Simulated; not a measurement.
# The cost of calculations on SiNH3OF

SiNH3OF has 7 atoms, and is taken here with a charge of −1 and with spin multiplicity 1. A run at the PBE0/def2-TZVPD level (187 basis functions) needed 9.0 s, on 1 thread of an AMD EPYC (Zen 3).

Neighbour distances include: Si–F 1.60 Å, Si–O 1.64 Å, Si–N 1.70 Å, O–H 0.96 Å. Single point with forces, run with an electronic-structure code. Settings: cc-pVTZ (166 functions); scalar-relativistic. BHLYP took 2.7 s on 2 threads of an AMD EPYC 7R13 (Zen 3). Result: energy −521.91076 hartree.

Another geometry was used too. Neighbour distances include: Si–F 1.64 Å, Si–O 1.66 Å, Si–N 1.73 Å, O–H 0.97 Å. Single point, run with an electronic-structure code. Settings: def2-TZVPD (187 functions); no search from other starts. PBE0 took 9.0 s on 1 thread of an AMD EPYC (Zen 3). Result: energy −520.99917 hartree.

The PBE0/def2-TZVPD run was launched with `dft run input.yaml --threads 1 --pin off --max-ram 2610MiB --events-out events.jsonl --progress --plain --runs-dir runs`.

Times are wall-clock times, each measured once on a shared host, where other jobs can slow it. The program was a development build of December 2026, and later builds may differ in speed. Unless noted, its times include a search for a lower state from other starts. Results belong to these settings; their convergence is not shown here.
